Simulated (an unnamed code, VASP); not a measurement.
# What PBE and HSE06 cost for BP

The system is a slab of composition BP. A run at the HSE06 level (2 atoms, 6×6×1 k mesh) finished in 15 s in the unnamed code, on 4 threads of an Arm Neoverse V1.

Cell: 2 atoms, edges of 3.204, 3.204 and 24.600 Å, angles of 90°, 90° and 120°. Single points with forces and stress, computed with the unnamed code. Settings: no spin polarisation.

| Method | Basis | k mesh | Gap (eV) | Wall time | Hardware | Notes |
| --- | --- | --- | --- | --- | --- | --- |
| PBE | PAW, 420 eV | 6×6×1 | 0.87 | 1.2 s | 4 threads, Arm Neoverse V1 | also fields on a grid |
| r²SCAN | PAW, 500 eV | 12×12×1 | 1.08 | 15 s | 2 threads, Arm Neoverse N1 | also bands on a path |
| HSE06 | PAW, 420 eV | 6×6×1 | 1.35 | 15 s | 4 threads, Arm Neoverse V1 |  |
| PBE0 | PAW, 420 eV | 6×6×1 | 1.96 | 70 s | 1 × NVIDIA H100 + 2 threads, AMD EPYC 7R13 (Zen 3) | also bands on a path and fields on a grid |

No ratio to PBE is drawn for r²SCAN, HSE06 or PBE0, since the runs differ in hardware or settings. From PBE to HSE06 the gap goes from 0.87 to 1.35 eV.

The cell is the same as above. Single points with forces and stress, run with VASP 6.6.1. Settings: a 6×6×1 k mesh; no spin polarisation. Hardware for each run: 1 MPI rank on an Intel Xeon.

| Method | Basis | Gap (eV) |
| --- | --- | --- |
| PBE | PAW (B, P), 420 eV | 0.88 |
| r²SCAN | PAW (B, P), 460 eV | 1.10 |
| r²SCANh | PAW (B, P), 460 eV | 1.51 |

The starting cell is the same as above. Relaxation of the atoms and part of the cell, computed with the unnamed code. Settings: plane waves to 420 eV with PAW; a 6×6×1 k mesh; no spin polarisation. HSE06 took 70 s on one NVIDIA H100 GPU and 2 threads of an AMD EPYC 7R13 (Zen 3). Result: gap 1.34 eV.

Another structure of this composition, at the start: 2 atoms, edges of 3.214, 3.214 and 24.600 Å, angles of 90°, 90° and 120°. Relaxations of the atoms and part of the cell, run with the unnamed code. Settings: a 12×12×1 k mesh; no spin polarisation. Each run used one NVIDIA H100 GPU and 2 threads of an AMD EPYC 7R13 (Zen 3).

| Method | Basis | Gap (eV) | Wall time | Notes |
| --- | --- | --- | --- | --- |
| PBEsol | PAW, 420 eV | 0.86 | 30 s |  |
| r²SCAN | PAW, 500 eV | 1.08 | 34 s | also fields on a grid |

No ratio is drawn from the two times, since the runs differ in settings.

The HSE06 (single point) run was launched with `dft run input.yaml --threads 4 --pin off --max-ram 4608MiB --backend cpu --events-out ev --progress --plain --runs-dir out`.

Times are wall-clock times, each measured once on a shared host, where other jobs can slow it. Other jobs may have used the GPU too. The times of the unnamed code are those of a development build of December 2026. Gaps lie between the cell's highest filled and lowest empty level on the k mesh. The results hold for the settings shown, and need not be converged.
